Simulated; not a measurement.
# TiO4: results and run times by method

TiO4 has 5 atoms, and is taken here as neutral and with spin multiplicity 1. A run at the CCSD(T)/def2-TZVPP level (188 basis functions) took 27 s, on 4 threads of an Arm Neoverse V1, building on an earlier run. Every run below took under a minute.

Neighbour distances: Ti–O 1.59 to 2.14 Å, O–O 1.45 Å. Single points, computed with an electronic-structure code. Settings: no search from other starts; started from an earlier run. Hardware for each run: 4 threads of an Arm Neoverse V1.

| Method | Basis | Energy (hartree) | Correlation energy (hartree) | HOMO–LUMO gap (eV) | Dipole (D) | Wall time | Notes |
| --- | --- | --- | --- | --- | --- | --- | --- |
| LDA | def2-TZVP (169 functions) | −1146.32512 | – | 2.61 | – | 0.75 s |  |
| PBE-D4 | def2-TZVP (169 functions) | −1149.94724 | – | 2.57 | 4.37 | 1.6 s | also forces |
| r²SCAN-D4 | def2-TZVP (169 functions) | −1150.27240 | – | 2.99 | – | 2.7 s |  |
| CAM-B3LYP-D4 | def2-TZVP (169 functions) | −1150.35275 | – | 7.20 | – | 2.2 s |  |
| PBE0-D4 | def2-TZVP (169 functions) | −1149.90095 | – | 4.89 | – | 2.3 s |  |
| CCSD(T) | def2-TZVPP (188 functions) | −1149.29496 | −1.45988 | – | – | 27 s | 9 frozen orbitals |

No ratio to PBE-D4/def2-TZVP is drawn for the higher levels, since the runs differ in settings.

The CCSD(T)/def2-TZVPP run was launched with `dft run in.yaml --threads 4 --pin off --events-out ev --progress --plain --max-ram 4787MiB`.

Times are wall-clock times, each measured once on a host shared with other jobs, which makes it rough. The program was a development build of December 2026, and later builds may differ in speed. Results belong to these settings; their convergence is not shown here.
